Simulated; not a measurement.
The cost of calculations on Ba2ZrSnO6

The system is a periodic cell of composition Ba2ZrSnO6. A run at the HSE06+SOC level (40 atoms, 1×1×1 k mesh) needed 66 s, on one NVIDIA GB300 GPU and 8 threads of an Arm Neoverse V2.

Cell: 40 atoms, edges of 8.301 Å, angles of 90°, 14.30 Å³ per atom. Single point with forces, populations and analysis of states, run with an electronic-structure code. Settings: plane waves to 420 eV with PAW; a 1×1×1 k mesh; noncollinear spin. HSE06+SOC took 66 s on one NVIDIA GB300 GPU and 8 threads of an Arm Neoverse V2. Result: gap 4.53 eV, largest force 0.270 eV/Å.

Starting cell: 40 atoms, space group P1, edges of 8.310 Å, angles of 90°, 14.35 Å³ per atom. Relaxation of the atoms and part of the cell, run with an electronic-structure code. Further output: populations. Settings: plane waves to 420 eV with PAW; a 1×1×1 shifted k mesh; no spin polarisation; symmetry off. PBEsol took 7.8 s on one NVIDIA GB300 GPU and 8 threads of an Arm Neoverse V2. Result: relaxed volume 14.30 Å³/atom, gap 3.92 eV.

The HSE06+SOC run was launched with:
    dft run in.yaml --threads 8 --pin off --max-ram 76000MiB --runs-dir r --events-out ev --progress --plain --backend cuda --devices 0,

Each time is the wall time of a single run on a shared host, where other jobs can slow it. Other jobs may have used the GPU too. The times of the program are those of a development build of December 2026. With spin, its times can include a search for a lower state. Gaps are read on the k mesh, which can miss the band edges. The 1×1×1 mesh is coarse, and a denser one would cost more. The results hold for the settings shown, and need not be converged.
